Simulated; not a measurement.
# How long does r²SCAN take for Mo20N?

The system is a slab of composition Mo20N. A run at the r²SCAN level (21 atoms, 5×5×1 k mesh) finished in 13 s, on one NVIDIA H100 GPU and 2 threads of an AMD EPYC 7R13 (Zen 3). Every run below took under a minute.

Cell: 21 atoms, edges of 6.300, 6.300 and 22.800 Å, angles of 90°. Single points with forces, computed with an electronic-structure code. Settings: a 5×5×1 k mesh; no spin polarisation. Hardware for each run: one NVIDIA H100 GPU and 2 threads of an AMD EPYC 7R13 (Zen 3).
- PBE (plane waves to 420 eV with PAW): 13 s; no gap, largest force 1.667 eV/Å
- revPBE-D3(BJ) (plane waves to 420 eV with PAW): 10 s; no gap, largest force 1.423 eV/Å
- r²SCAN (plane waves to 500 eV with PAW): 13 s; no gap, largest force 1.745 eV/Å

No ratio to PBE is drawn for r²SCAN, since the runs differ in settings. The forces show that the atoms are well away from equilibrium.

Times are wall-clock times, each measured once on a shared host, where other jobs can slow it. Other jobs may have used the GPU too. The program was a development build of December 2026, and later builds may differ in speed. The results hold for the settings shown, and need not be converged.
